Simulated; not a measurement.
# BaO2: results and run times by method

The system is a crystal of composition BaO2. A relaxation of cell and atoms at the r²SCAN level (6 atoms, 4×4×6 k mesh) needed 5.9 min, on 1 thread of a virtual AMD Turin (Zen 5). Every run below took under ten minutes.

Starting cell: 6 atoms, space group P4_2/mnm, edges of 5.169, 5.169 and 3.419 Å, angles of 90°, 15.23 Å³ per atom. Relaxation of cell and atoms, computed with an electronic-structure code. Further output: populations. Settings: plane waves to 500 eV with PAW; a 4×4×6 k mesh; spin-polarised. r²SCAN took 5.9 min on 1 thread of a virtual AMD Turin (Zen 5). Result: relaxed volume 18.02 Å³/atom, gap 4.07 eV.

Starting cell: 6 atoms, space group P4_2/mnm, edges of 4.572, 4.572 and 5.264 Å, angles of 90°, 18.34 Å³ per atom. Relaxation of cell and atoms, run with an electronic-structure code. Settings: plane waves to 420 eV with PAW; a 6×6×4 k mesh; no spin polarisation. PBE took 23 s on 1 thread of an Arm Neoverse V1. Result: relaxed volume 18.37 Å³/atom, gap 3.32 eV.

The r²SCAN run was launched with `dft run input.yaml --threads 1 --pin off --max-ram 2560MiB --backend cpu --events-out ev --progress --plain --runs-dir out`.

Each time is the wall time of a single run on a shared host, where other jobs can slow it. The times of the program are those of a development build of December 2026. With spin, its times can include a search for a lower state. Gaps are read on the k mesh, which can miss the band edges. Some runs may not have reached the lowest state. The results hold for the settings shown, and need not be converged.
